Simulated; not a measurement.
# The cost of calculations on C5H7FO

C5H7FO (SMILES C=C(F)C(=C)OC) has 14 atoms, and is taken here as neutral and with spin multiplicity 1. A run at the CCSD(T)/def2-SVP level (133 basis functions) took 51 s, on 2 threads of an Arm Neoverse V1. Every run below took under a minute.

Neighbour distances: C–F 1.33 Å, C–O 1.35 to 1.40 Å, C–C 1.33 to 1.47 Å, C–H 1.09 to 1.10 Å. Single points, computed with an electronic-structure code. Each run used 2 threads of an Arm Neoverse V1.
- MP2 (def2-TZVPP, 315 functions; 7 frozen orbitals): 17 s; energy −369.10026 hartree, correlation energy −1.29281 hartree
- CCSD(T) (def2-SVP, 133 functions; 7 frozen orbitals): 51 s; energy −368.49901 hartree, correlation energy −1.12247 hartree

No ratio is drawn from the two times, since the runs differ in settings.

Another geometry was used too. Neighbour distances: C–F 1.35 Å, C–O 1.36 to 1.41 Å, C–C 1.32 to 1.47 Å, C–H 1.07 to 1.09 Å. Single point, computed with an electronic-structure code. Settings: def2-SVP (133 functions); no search from other starts. r²SCAN-D4 took 3.3 s on 2 threads of an Arm Neoverse V1. Result: energy −369.27863 hartree, HOMO–LUMO gap 4.39 eV.

The CCSD(T)/def2-SVP run was launched with `dft run input.yaml --threads 2 --pin off --max-ram 5220MiB --events-out events.jsonl --progress --plain --runs-dir runs`.

Times are wall-clock times, each measured once on a host shared with other jobs, which makes it rough. The program was a development build of December 2026, and later builds may differ in speed. Unless noted, its times include a search for a lower state from other starts. The results hold for the settings shown, and need not be converged.
